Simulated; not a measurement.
# What PBE and PBE0 cost for Cd6

Cd6 has 6 atoms, and is taken here as neutral and with spin multiplicity 1. A run at the PBE0/def2-TZVP level (240 basis functions) took 13 s, on 4 threads of an Arm Neoverse N1. Every run below took under a minute.

Neighbour distances: Cd–Cd 3.11 to 3.26 Å. Single points, run with an electronic-structure code. Settings: def2-TZVP (240 functions); no search from other starts; core potential. Each one ran with 4 threads of an Arm Neoverse N1.
- LDA (started from an earlier run): 3.5 s; energy −1004.98476 hartree, HOMO–LUMO gap 1.31 eV
- PBE (started from an earlier run): 7.0 s; energy −1006.74392 hartree, HOMO–LUMO gap 1.23 eV
- PBE0: 13 s; energy −1006.65352 hartree, HOMO–LUMO gap 2.11 eV

No ratio to PBE is drawn for PBE0, since the runs differ in settings.

The PBE0 run was launched with `dft run in.yaml --threads 4 --pin off --events-out ev --progress --plain --max-ram 8704MiB`.

Times are wall-clock times, each measured once on a host shared with other jobs, which makes it rough. The times of the program are those of a development build of December 2026. Results belong to these settings; their convergence is not shown here.
